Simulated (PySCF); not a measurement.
Timings for C6H7FN: r²SCAN and ωB97X

C6H7FN (SMILES [NH3+]c1cccc(F)c1) has 15 atoms, and is taken here with a charge of +1 and with spin multiplicity 1. A run at the ωB97X-D3(BJ)/def2-TZVP level (290 basis functions) needed 19 s in PySCF, on 1 thread of an Intel Xeon 6975P-C (Granite Rapids). Every run below took under a minute.

Neighbour distances include: C–F 1.31 Å, C–N 1.48 Å, C–C 1.39 to 1.40 Å, N–H 1.03 Å. Single points, run with PySCF 2.14.0 (with in-house routines). Settings: density fitting. Each run used 1 thread of an Intel Xeon 6975P-C (Granite Rapids).

Method         Basis                        Energy (hartree)  HOMO–LUMO gap (eV)  Wall time  Notes
r²SCAN-D3(BJ)  ma-def2-SVP (179 functions)  −386.75964        4.97                14 s       continuum solvent, cyclohexane
ωB97X-D3(BJ)   def2-TZVP (290 functions)    −387.47064        10.68               19 s

No ratio is drawn from the two times, since the runs differ in settings.

Each time is the wall time of a single run on a shared host, where other jobs can slow it. The results hold for the settings shown, and need not be converged.
